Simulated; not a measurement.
# How long does CCSD(T) take for GaSiH2Cl2?

GaSiH2Cl2 (SMILES Cl[SiH2][Ga+][Cl]) has 6 atoms, and is taken here with a charge of +1 and with spin multiplicity 1. A run at the CCSD(T)/def2-SVP level (96 basis functions) needed 8.1 s, on 1 thread of an Arm Neoverse V1. Every run below took under a minute.

Neighbour distances: Ga–Cl 2.09 Å, Ga–Si 2.50 Å, Si–Cl 2.03 Å, Si–H 1.48 Å. Single points, run with an electronic-structure code. Each run used 1 thread of an Arm Neoverse V1.

| Method | Basis | Energy (hartree) | Correlation energy (hartree) | HOMO–LUMO gap (eV) | Wall time | Notes |
| --- | --- | --- | --- | --- | --- | --- |
| PBE0 | def2-TZVPD (207 functions) | −3135.13390 | – | 6.39 | 17 s | also forces |
| MP2 | def2-TZVPP (202 functions) | −3132.91938 | −0.68309 | – | 8.4 s | 24 frozen orbitals |
| CCSD(T) | def2-SVP (96 functions) | −3132.15945 | −0.59489 | – | 8.1 s | 24 frozen orbitals |

No ratio to PBE0/def2-TZVPD is drawn for MP2/def2-TZVPP or CCSD(T)/def2-SVP, since the runs differ in settings.

Another geometry was used too. Neighbour distances: Ga–Cl 2.09 Å, Ga–Si 2.67 Å, Si–Cl 1.97 Å, Si–H 1.47 Å. Single point, run with an electronic-structure code. Settings: def2-SVP (96 functions); no search from other starts. r²SCAN-D4 took 2.9 s on 1 thread of an Arm Neoverse V1. Result: energy −3135.04578 hartree, HOMO–LUMO gap 4.82 eV.

The CCSD(T)/def2-SVP run was launched with `dft run input.yaml --threads 1 --pin off --max-ram 2610MiB --events-out events.jsonl --progress --plain --runs-dir runs`.

Each time is the wall time of a single run on a host shared with other jobs, which makes it rough. The program was a development build of December 2026, and later builds may differ in speed. Unless noted, its times include a search for a lower state from other starts. Results belong to these settings; their convergence is not shown here.
